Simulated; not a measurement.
# The cost of calculations on C2H3Sn

C2H3Sn (SMILES C#[C][SnH2-]) has 6 atoms, and is taken here with a charge of −1 and with spin multiplicity 1. A run at the CCSD(T)/def2-SVPD level (96 basis functions) took 32 s, on 1 thread of an AMD EPYC (Zen 3). Every run below took under a minute.

Neighbour distances: Sn–C 2.22 Å, C–C 1.23 Å, Sn–H 1.80 Å, C–H 1.07 Å. Single points, run with an electronic-structure code. Settings: core potential. Hardware for each run: 1 thread of an AMD EPYC (Zen 3).

| Method | Basis | Energy (hartree) | Correlation energy (hartree) | HOMO–LUMO gap (eV) | Wall time | Notes |
| --- | --- | --- | --- | --- | --- | --- |
| PBE0 | def2-TZVPD (157 functions) | −292.20376 | – | 4.37 | 14 s | also forces |
| MP2 | def2-TZVPPD (181 functions) | −291.45112 | −0.64999 | – | 22 s | 6 frozen orbitals |
| CCSD(T) | def2-SVPD (96 functions) | −291.14785 | −0.44404 | – | 32 s | 6 frozen orbitals |

No ratio to PBE0/def2-TZVPD is drawn for MP2/def2-TZVPPD or CCSD(T)/def2-SVPD, since the runs differ in settings.

Another geometry was used too. Neighbour distances: Sn–C 2.21 Å, C–C 1.21 Å, Sn–H 1.92 Å, C–H 1.06 Å. Single point, computed with an electronic-structure code. Settings: def2-SVPD (96 functions); no search from other starts; core potential. r²SCAN-D4 took 6.3 s on 1 thread of an AMD EPYC (Zen 3). Result: energy −292.22983 hartree.

The CCSD(T)/def2-SVPD run was launched with `dft run input.yaml --threads 1 --pin off --max-ram 2610MiB --events-out events.jsonl --progress --plain --runs-dir runs`.

Each time is the wall time of a single run on a shared host, where other jobs can slow it. The times of the program are those of a development build of December 2026. Unless noted, its times include a search for a lower state from other starts. Results belong to these settings; their convergence is not shown here.
